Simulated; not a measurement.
# Ge2SiNH5 at 2 levels of theory: results, times and hardware

Ge2SiNH5 (SMILES [SiH3][NH][Ge]#[GeH]) has 9 atoms, and is taken here as neutral and with spin multiplicity 1. A run at the r²SCAN-D4/def2-SVP level (121 basis functions) took 1.2 s, on 2 threads of an Intel Xeon 6975P-C (Granite Rapids). Every run below took under ten seconds.

Neighbour distances include: Ge–Ge 2.51 Å, Ge–N 1.86 Å, Si–N 1.73 Å, Ge–H 1.63 Å. Single points, run with an electronic-structure code. Each run used 2 threads of an Intel Xeon 6975P-C (Granite Rapids).

| Method | Basis | Energy (hartree) | HOMO–LUMO gap (eV) | Wall time | Notes |
| --- | --- | --- | --- | --- | --- |
| r²SCAN-D4 | def2-SVP (121 functions) | −4500.50251 | 1.20 | 1.2 s | no search from other starts |
| HF | STO-3G (55 functions) | −4445.69031 | – | 0.38 s |  |

No ratio is drawn from the two times, since the runs differ in settings.

The r²SCAN-D4/def2-SVP run was launched with `dft run input.yaml --threads 2 --pin off --max-ram 4350MiB --events-out events.jsonl --progress --plain --runs-dir runs`.

Times are wall-clock times, each measured once on a shared host, where other jobs can slow it. The program was a development build of December 2026, and later builds may differ in speed. Unless noted, its times include a search for a lower state from other starts. Results belong to these settings; their convergence is not shown here.
